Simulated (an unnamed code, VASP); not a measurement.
# The cost of calculations on Ca2PtS3

The system is a crystal of composition Ca2PtS3. A relaxation of cell and atoms at the r²SCAN+rVV10 level (6 atoms, 8×8×8 k mesh) finished in 7.4 min in the unnamed code, on 2 threads of an AMD EPYC (Zen 3).

Starting cell: 6 atoms, space group Immm, edges of 7.816 Å, angles of 152.3°, 145.9° and 44.5°, 20.68 Å³ per atom. Relaxation of cell and atoms, run with the unnamed code. Further output: fields on a grid. Settings: plane waves to 500 eV with PAW; an 8×8×8 k mesh; no spin polarisation. r²SCAN+rVV10 took 7.4 min on 2 threads of an AMD EPYC (Zen 3). Result: relaxed volume 21.07 Å³/atom, no gap.

The cell is the same as at the start above. Single point with forces and stress, computed with VASP 6.6.1. Settings: plane waves to 500 eV with PAW (Ca_sv, Pt, S); a 6×6×6 k mesh; no spin polarisation; PBEsol. Result: no gap, pressure 0.1 GPa, largest force 0.014 eV/Å.

The r²SCAN+rVV10 run was launched with `dft run input.yaml --threads 2 --pin off --max-ram 2211MiB --backend cpu --events-out ev --progress --plain --runs-dir out`.

Times are wall-clock times, each measured once on a host shared with other jobs, which makes it rough. The times of the unnamed code are those of a development build of December 2026. Results belong to these settings; their convergence is not shown here.
